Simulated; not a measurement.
# LiAgF4 at 2 levels of theory: results, times and hardware

The system is a crystal of composition LiAgF4. A relaxation of cell and atoms at the r²SCAN+rVV10 level (12 atoms, 6×6×6 k mesh) needed 7.1 min, on 4 threads of an Arm Neoverse V1.

Starting cell: 12 atoms, space group P2_1/c, edges of 5.846, 5.165 and 6.274 Å, angles of 90°, 121.5° and 90°, 13.45 Å³ per atom. Relaxation of cell and atoms, run with an electronic-structure code. Settings: plane waves to 500 eV with PAW; a 6×6×6 k mesh; no spin polarisation. r²SCAN+rVV10 took 7.1 min on 4 threads of an Arm Neoverse V1. Result: relaxed volume 12.47 Å³/atom, gap 1.23 eV.

Starting cell: 12 atoms, space group P2_1/c, edges of 5.675, 5.058 and 6.197 Å, angles of 90°, 120° and 90°, 12.83 Å³ per atom. Relaxation of cell and atoms, computed with an electronic-structure code. Settings: plane waves to 420 eV with PAW; a 4×4×4 k mesh; no spin polarisation. PBE took 2.1 min on 1 thread of an Arm Neoverse V1. Result: relaxed volume 14.06 Å³/atom, gap 1.20 eV.

The r²SCAN+rVV10 run was launched with `dft run input.yaml --threads 4 --pin off --max-ram 4608MiB --backend cpu --events-out ev --progress --plain --runs-dir out`.

Each time is the wall time of a single run on a shared host, where other jobs can slow it. The program was a development build of December 2026, and later builds may differ in speed. Gaps are read on the k mesh, which can miss the band edges. Results belong to these settings; their convergence is not shown here.
